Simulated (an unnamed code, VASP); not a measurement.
# Be2Re: results and run times by method

The system is a crystal of composition Be2Re. A run at the r²SCAN level (12 atoms, 9×9×5 k mesh) finished in 33 min in VASP, with 1 MPI rank on an AMD EPYC (Zen 5).

Starting cell: 6 atoms, space group P6_3/mmc, edges of 2.633, 2.633 and 11.319 Å, angles of 90°, 90° and 120°, 11.33 Å³ per atom. Relaxation of cell and atoms, run with the unnamed code. Further output: fields on a grid. Settings: plane waves to 420 eV with PAW; an 18×18×4 k mesh; no spin polarisation; PBEsol. Result: relaxed volume 11.31 Å³/atom, no gap.

Another cell: 12 atoms, space group P6_3/mmc, edges of 4.361, 4.361 and 7.096 Å, angles of 90°, 90° and 120°, 9.74 Å³ per atom. Single point with forces and stress, run with VASP 6.6.1. Settings: plane waves to 660 eV with PAW (Be, Re); a 9×9×5 k mesh; no spin polarisation. r²SCAN took 33 min with 1 MPI rank on an AMD EPYC (Zen 5). Result: no gap, pressure 0.4 GPa, largest force 0.083 eV/Å.

The time of r²SCAN includes a first step with PBE, which took 9.4 min.

Each step of the r²SCAN run was launched with `mpirun -np 1 vasp_std > vasp.out`.

Each time is the wall time of a single run on a shared host, where other jobs can slow it. The unnamed code was a development build of December 2026. The results hold for the settings shown, and need not be converged.
